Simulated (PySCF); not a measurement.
C7H6F2O at 2 levels of theory: results, times and hardware

C7H6F2O (SMILES C#CC1CC2OC2(F)C1F) has 16 atoms, and is taken here as neutral and with spin multiplicity 1. A TDDFT calculation at the B3LYP/def2-SVPD level (257 basis functions) finished in 2.1 min in PySCF, on 1 thread of an Intel Xeon at 2.5 GHz.

Neighbour distances: C–F 1.33 to 1.36 Å, C–O 1.38 to 1.44 Å, C–C 1.21 to 1.55 Å, C–H 1.07 to 1.10 Å. TDDFT calculation with polarisability, run with PySCF 2.14.0 (with in-house routines). Settings: def2-SVPD (257 functions); density fitting; continuum solvent, tetrahydrofuran. B3LYP (6 singlets) took 2.1 min on 1 thread of an Intel Xeon at 2.5 GHz. Result: lowest singlet excitation 6.50 eV, HOMO–LUMO gap 8.05 eV.

The geometry is the same as above. NMR calculation, run with PySCF 2.14.0 (with in-house routines). Settings: pcSseg-1 (200 functions); density fitting; continuum solvent, tetrahydrofuran. PBE0 took 77 s on 1 thread of an Intel Xeon at 2.5 GHz. Result: mean C shielding 115.8 ppm, mean H shielding 28.24 ppm, HOMO–LUMO gap 8.74 eV.

Times are wall-clock times, each measured once on a shared host, where other jobs can slow it. The results hold for the settings shown, and need not be converged.
